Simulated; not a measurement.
# How long does r²SCAN take for C2H6BeFSi?

C2H6BeFSi (SMILES CC[SiH+][Be][F]) has 11 atoms, and is taken here with a charge of +1 and with spin multiplicity 1. A run at the r²SCAN-D4/def2-SVP level (99 basis functions) needed 0.94 s, on 2 threads of an Intel Xeon 6975P-C (Granite Rapids).

Neighbour distances include: Si–C 1.90 Å, Be–Si 2.22 Å, Be–F 1.35 Å, C–C 1.54 Å. Single points, run with an electronic-structure code. Hardware for each run: 2 threads of an Intel Xeon 6975P-C (Granite Rapids).

| Method | Basis | Energy (hartree) | Wall time | Notes |
| --- | --- | --- | --- | --- |
| r²SCAN-D4 | def2-SVP (99 functions) | −483.29067 | 0.94 s | no search from other starts |
| HF | STO-3G (35 functions) | −476.30165 | 0.16 s |  |

No ratio is drawn from the two times, since the runs differ in settings.

The r²SCAN-D4/def2-SVP run was launched with `dft run input.yaml --threads 2 --pin off --max-ram 4350MiB --events-out events.jsonl --progress --plain --runs-dir runs`.

Times are wall-clock times, each measured once on a host shared with other jobs, which makes it rough. The program was a development build of December 2026, and later builds may differ in speed. Unless noted, its times include a search for a lower state from other starts. Results belong to these settings; their convergence is not shown here.
